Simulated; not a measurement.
# C3H8OS: results and run times by method

C3H8OS (SMILES CCSCO) has 13 atoms, and is taken here as neutral and with spin multiplicity 1. A run at the CCSD(T)/def2-TZVPP level (278 basis functions) needed 2.0 min, on 4 threads of an Intel Xeon Platinum 8488C (Sapphire Rapids). Every run below took under five minutes.

Neighbour distances include: C–S 1.80 to 1.81 Å, C–O 1.40 Å, C–C 1.52 Å, O–H 0.96 Å. Single points, run with an electronic-structure code. Each run used 4 threads of an Intel Xeon Platinum 8488C (Sapphire Rapids).

| Method | Basis | Energy (hartree) | Correlation energy (hartree) | HOMO–LUMO gap (eV) | Dipole (D) | Wall time | Notes |
| --- | --- | --- | --- | --- | --- | --- | --- |
| LDA | def2-TZVPP (278 functions) | −589.59909 | – | 5.32 | – | 1.1 s |  |
| BLYP-D4 | def2-TZVPP (278 functions) | −592.56943 | – | 5.31 | – | 1.6 s |  |
| B97M-V | def2-TZVPP (278 functions) | −592.51319 | – | 5.99 | – | 5.5 s |  |
| r²SCAN-D4 | def2-TZVPP (278 functions) | −592.49893 | – | 5.98 | 0.48 | 3.1 s | also forces |
| HSE06-D4 | def2-TZVPP (278 functions) | −592.26056 | – | 6.80 | – | 2.6 s |  |
| PBE0-D4 | def2-TZVPP (278 functions) | −592.27938 | – | 7.58 | – | 2.2 s |  |
| ωB97X-V | def2-TZVPP (278 functions) | −592.51801 | – | 11.96 | – | 5.5 s |  |
| PBE-QIDH | def2-TZVPP (278 functions) | −592.16000 | – | – | – | 4.5 s | 9 frozen orbitals |
| MP2 | def2-QZVPP (538 functions) | −591.77242 | −1.01600 | – | – | 20 s | 9 frozen orbitals |
| RPA@PBE | def2-TZVPP (278 functions) | −592.23708 | −1.55714 | – | – | 4.2 s | 9 frozen orbitals |
| CCSD(T) | def2-TZVPP (278 functions) | −591.77273 | −1.03694 | – | – | 2.0 min | 9 frozen orbitals |

On like hardware and at like settings, PBE-QIDH/def2-TZVPP took about 4.3 times as long as LDA/def2-TZVPP, RPA@PBE/def2-TZVPP about 4.0 times and CCSD(T)/def2-TZVPP about 120 times. No ratio to LDA/def2-TZVPP is drawn for r²SCAN-D4/def2-TZVPP or MP2/def2-QZVPP, since the runs differ in settings.

The CCSD(T)/def2-TZVPP run was launched with `dft run in.yaml --threads 4 --pin off --events-out ev --progress --plain --max-ram 10444MiB`.

Times are wall-clock times, each measured once on a host shared with other jobs, which makes it rough. The program was a development build of December 2026, and later builds may differ in speed. Unless noted, its times include a search for a lower state from other starts. The results hold for the settings shown, and need not be converged.
